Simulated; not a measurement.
# The cost of calculations on Ni3H

Ni3H has 4 atoms, and is taken here as neutral and with spin multiplicity 4, which need not be its ground state. A run at the CCSD(T)/def2-SVP level (98 basis functions) took 3.6 min, on 4 threads of an Arm Neoverse V1, building on an earlier run. Every run below took under five minutes.

Neighbour distances: Ni–Ni 2.19 to 2.36 Å, Ni–H 1.52 Å. Single points, computed with an electronic-structure code. Settings: unrestricted; no search from other starts. Hardware for each run: 4 threads of an Arm Neoverse V1.

| Method | Basis | Energy (hartree) | Correlation energy (hartree) | Wall time | Notes |
| --- | --- | --- | --- | --- | --- |
| PBE-D4 | def2-TZVP (141 functions) | −4524.90296 | – | 12 s | started from an earlier run |
| revPBE-D4 | def2-TZVP (141 functions) | −4525.32916 | – | 12 s | started from an earlier run |
| r²SCAN-D4 | def2-TZVP (141 functions) | −4525.53652 | – | 30 s | started from an earlier run |
| HF | STO-3G (55 functions) | −4471.20660 | – | 2.8 s |  |
| B3LYP-D4 | def2-TZVP (141 functions) | −4525.69906 | – | 35 s | started from an earlier run |
| BHLYP-D4 | def2-TZVP (141 functions) | −4525.35544 | – | 39 s | started from an earlier run |
| PBE0-D4 | def2-TZVP (141 functions) | −4524.82807 | – | 36 s | started from an earlier run |
| MP2 | def2-TZVP (141 functions) | −4522.90455 | −1.96454 | 20 s | 15 frozen orbitals; started from an earlier run |
| RPA@PBE | def2-TZVP (141 functions) | −4523.28016 | −2.79190 | 11 s | 15 frozen orbitals; started from an earlier run |
| CCSD(T) | def2-SVP (98 functions) | −4521.46413 | −1.17128 | 3.6 min | 15 frozen orbitals; started from an earlier run |

No ratio to PBE-D4/def2-TZVP is drawn for the higher levels, because of different settings or a start from an earlier run. ⟨S²⟩ of the unrestricted determinant reaches 7.49, against 3.75 for a pure spin state. The T1 diagnostic reaches 0.068, so coupled cluster is less dependable here than usual.

The CCSD(T)/def2-SVP run was launched with `dft run in.yaml --threads 4 --pin off --events-out ev --progress --plain --max-ram 3916MiB`.

Each time is the wall time of a single run on a shared host, where other jobs can slow it. The program was a development build of December 2026, and later builds may differ in speed. The results hold for the settings shown, and need not be converged.
